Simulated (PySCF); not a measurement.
# The cost of calculations on C12H11N

C12H11N (SMILES c1ccc(Cc2ccccn2)cc1) has 24 atoms, and is taken here as neutral and with spin multiplicity 1. An NMR calculation at the PBE0/pcSseg-1 level (276 basis functions) needed 66 s in PySCF, on 2 threads of an Intel Xeon Platinum 8259CL (Cascade Lake). Every run below took under five minutes.

Neighbour distances: C–N 1.33 Å, C–C 1.39 to 1.51 Å, C–H 1.09 to 1.10 Å. NMR calculations, computed with PySCF 2.14.0 (with in-house routines). Settings: pcSseg-1 (276 functions); density fitting. Each one ran with 2 threads of an Intel Xeon Platinum 8259CL (Cascade Lake).
- KT2: 96 s; mean C shielding 60.9 ppm, mean H shielding 24.60 ppm, HOMO–LUMO gap 4.27 eV
- PBE0 (also field gradients): 66 s; mean C shielding 52.3 ppm, mean H shielding 24.42 ppm, HOMO–LUMO gap 6.17 eV

No ratio is drawn from the two times, since the runs differ in settings.

Times are wall-clock times, each measured once on a host shared with other jobs, which makes it rough. The results hold for the settings shown, and need not be converged.
